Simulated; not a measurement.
# How long does CCSD(T) take for C2H7NSn?

C2H7NSn (SMILES C[NH][Sn][CH3]) has 11 atoms, and is taken here as neutral and with spin multiplicity 1. A run at the CCSD(T)/def2-SVP level (103 basis functions) took 12 s, on 2 threads of an Arm Neoverse V1. Every run below took under a minute.

Neighbour distances include: Sn–N 2.04 Å, Sn–C 2.21 Å, C–N 1.44 Å, N–H 1.02 Å. Single points, computed with an electronic-structure code. Settings: core potential. Hardware for each run: 2 threads of an Arm Neoverse V1.
- MP2 (def2-TZVPP, 241 functions; 7 frozen orbitals): 6.3 s; energy −348.54634 hartree, correlation energy −0.89060 hartree
- CCSD(T) (def2-SVP, 103 functions; 7 frozen orbitals): 12 s; energy −348.12700 hartree, correlation energy −0.63403 hartree

No ratio is drawn from the two times, since the runs differ in settings.

Another geometry was used too. Neighbour distances include: Sn–N 2.04 Å, Sn–C 2.26 Å, C–N 1.45 Å, N–H 1.01 Å. Single point, run with an electronic-structure code. Settings: def2-SVP (103 functions); no search from other starts; core potential. r²SCAN-D4 took 1.7 s on 2 threads of an Arm Neoverse V1. Result: energy −349.36124 hartree, HOMO–LUMO gap 3.11 eV.

The CCSD(T)/def2-SVP run was launched with `dft run input.yaml --threads 2 --pin off --max-ram 5220MiB --events-out events.jsonl --progress --plain --runs-dir runs`.

Each time is the wall time of a single run on a shared host, where other jobs can slow it. The times of the program are those of a development build of December 2026. Unless noted, its times include a search for a lower state from other starts. Results belong to these settings; their convergence is not shown here.
